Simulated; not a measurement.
# What PBE and CCSD(T) cost for C5H13B

C5H13B has 19 atoms, and is taken here as neutral and with spin multiplicity 1. A run at the CCSD(T)/def2-SVP level (149 basis functions) finished in 31 s, on 4 threads of an Arm Neoverse V1, building on an earlier run. Every run below took under a minute.

Neighbour distances: C–C 1.54 Å, B–C 1.58 to 1.59 Å, C–H 1.11 to 1.12 Å. Single points, computed with an electronic-structure code. Settings: no search from other starts. Each run used 4 threads of an Arm Neoverse V1.

| Method | Basis | Energy (hartree) | Correlation energy (hartree) | HOMO–LUMO gap (eV) | Dipole (D) | Wall time | Notes |
| --- | --- | --- | --- | --- | --- | --- | --- |
| PBE-D4 | def2-TZVP (264 functions) | −222.97482 | – | 5.20 | – | 3.5 s | started from an earlier run |
| B97M-V | def2-TZVP (264 functions) | −223.31568 | – | 5.95 | – | 14 s | started from an earlier run |
| r²SCAN-D4 | def2-TZVP (264 functions) | −223.15466 | – | 5.84 | 0.13 | 6.5 s | started from an earlier run; also forces |
| HF | STO-3G (43 functions) | −219.00570 | – | 17.20 | – | 0.20 s |  |
| PBE0-D4 | def2-TZVP (264 functions) | −223.02270 | – | 7.55 | – | 4.4 s | started from an earlier run |
| ωB97X-V | def2-TZVP (264 functions) | −223.24047 | – | 12.16 | – | 11 s | started from an earlier run |
| B2PLYP | def2-TZVP (264 functions) | −223.06132 | – | – | – | 7.5 s | 6 frozen orbitals; started from an earlier run |
| MP2 | def2-TZVP (264 functions) | −222.63783 | −0.95764 | – | – | 4.1 s | 6 frozen orbitals; started from an earlier run |
| RPA@PBE | def2-TZVP (264 functions) | −223.26441 | −1.63821 | – | – | 8.0 s | 6 frozen orbitals; started from an earlier run |
| CCSD(T) | def2-SVP (149 functions) | −222.37365 | −0.92529 | – | – | 31 s | 6 frozen orbitals; started from an earlier run |

No ratio to PBE-D4/def2-TZVP is drawn for the higher levels, because of different settings or a start from an earlier run.

The CCSD(T)/def2-SVP run was launched with `dft run in.yaml --threads 4 --pin off --events-out ev --progress --plain --max-ram 4787MiB`.

Each time is the wall time of a single run on a host shared with other jobs, which makes it rough. The program was a development build of December 2026, and later builds may differ in speed. Results belong to these settings; their convergence is not shown here.
